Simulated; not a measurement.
# LiBe: results and run times by method

LiBe has 2 atoms, and is taken here with a charge of +1 and with spin multiplicity 1. A run at the full CI/cc-pVTZ-DK level (60 basis functions) needed 1.8 s, on 1 thread of an Arm Neoverse N1. Every run below took under a minute.

Neighbour distances: Li–Be 2.04 Å. The geometry need not be a minimum. Single points, run with an electronic-structure code. Hardware for each run: 1 thread of an Arm Neoverse N1.

| Method | Basis | Energy (hartree) | Correlation energy (hartree) | Wall time | Notes |
| --- | --- | --- | --- | --- | --- |
| PBE | cc-pVQZ (110 functions) | −21.89493 | – | 3.0 s | unrestricted |
| r²SCAN | cc-pVQZ (110 functions) | −21.93467 | – | 10 s | unrestricted |
| HF | cc-pVQZ (110 functions) | −21.81264 | – | 2.1 s | unrestricted |
| B3LYP | cc-pVQZ (110 functions) | −21.96813 | – | 3.2 s | unrestricted |
| PBE0 | cc-pVQZ (110 functions) | −21.90742 | – | 2.9 s | unrestricted |
| ωB97M-V | cc-pVQZ (110 functions) | −21.94570 | – | 8.0 s | unrestricted |
| B2PLYP | cc-pVQZ (110 functions) | −21.92580 | – | 7.0 s | 2 frozen orbitals; unrestricted |
| MP2 | aug-cc-pVDZ (46 functions) | −21.83639 | −0.02535 | 0.78 s | 2 frozen orbitals; unrestricted; also forces |
| RPA@PBE | cc-pVQZ (110 functions) | −21.89657 | −0.08719 | 5.5 s | 2 frozen orbitals; unrestricted |
| MRCISD+Q(2,4) | x2c-TZVPPall (38 functions) | −21.85819 | – | 0.75 s | frozen core |
| CCSD(T) | cc-pVQZ (110 functions) | −21.85879 | −0.04617 | 2.6 s | 2 frozen orbitals |
| CCSDT | def2-SVP (18 functions) | −21.82457 | −0.03855 | 0.30 s | 2 frozen orbitals |
| CCSDT(Q) | cc-pCVTZ (86 functions) | −21.85810 | −0.04568 | 12 s | 2 frozen orbitals |
| full CI | cc-pVTZ-DK (60 functions) | −21.86092 | – | 1.8 s | 2 frozen orbitals |

No ratio to PBE/cc-pVQZ is drawn for the higher levels, because of different settings or searches for a lower state.

The full CI/cc-pVTZ-DK run was launched with `dft run in.yaml --threads 1 --pin off --events-out ev --progress --plain --max-ram 2393MiB`.

Each time is the wall time of a single run on a shared host, where other jobs can slow it. The program was a development build of December 2026, and later builds may differ in speed. Unless noted, its times include a search for a lower state from other starts. Results belong to these settings; their convergence is not shown here.
